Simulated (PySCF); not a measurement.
# The cost of calculations on C3H5OS2

C3H5OS2 (SMILES CS(=O)C=C[S-]) has 11 atoms, and is taken here with a charge of −1 and with spin multiplicity 1. An NMR calculation at the PBE0/pcSseg-1 level (141 basis functions) finished in 11 s in PySCF, on 1 thread of an Arm Neoverse V2. Every run below took under a minute.

Neighbour distances: S–O 1.48 Å, C–S 1.69 to 1.88 Å, C–C 1.35 Å, C–H 1.08 to 1.09 Å. NMR calculations, run with PySCF 2.14.0 (with in-house routines). Settings: density fitting. Each one ran with 1 thread of an Arm Neoverse V2.

| Method | Basis | Mean C shielding (ppm) | Mean H shielding (ppm) | HOMO–LUMO gap (eV) | Wall time | Notes |
| --- | --- | --- | --- | --- | --- | --- |
| PW91 | pcSseg-1 (141 functions) | 64.4 | 27.82 | 3.00 | 16 s | also field gradients and a triplet excitation |
| PBE0 | pcSseg-1 (141 functions) | 68.3 | 27.87 | 4.92 | 11 s | also field gradients and a triplet excitation |
| ωB97X | STO-3G (43 functions) | 151.1 | 31.05 | 9.47 | 2.9 s |  |

No ratio to PW91/pcSseg-1 is drawn for PBE0/pcSseg-1 or ωB97X/STO-3G, since the runs differ in settings.

Each time is the wall time of a single run on a host shared with other jobs, which makes it rough. The results hold for the settings shown, and need not be converged.
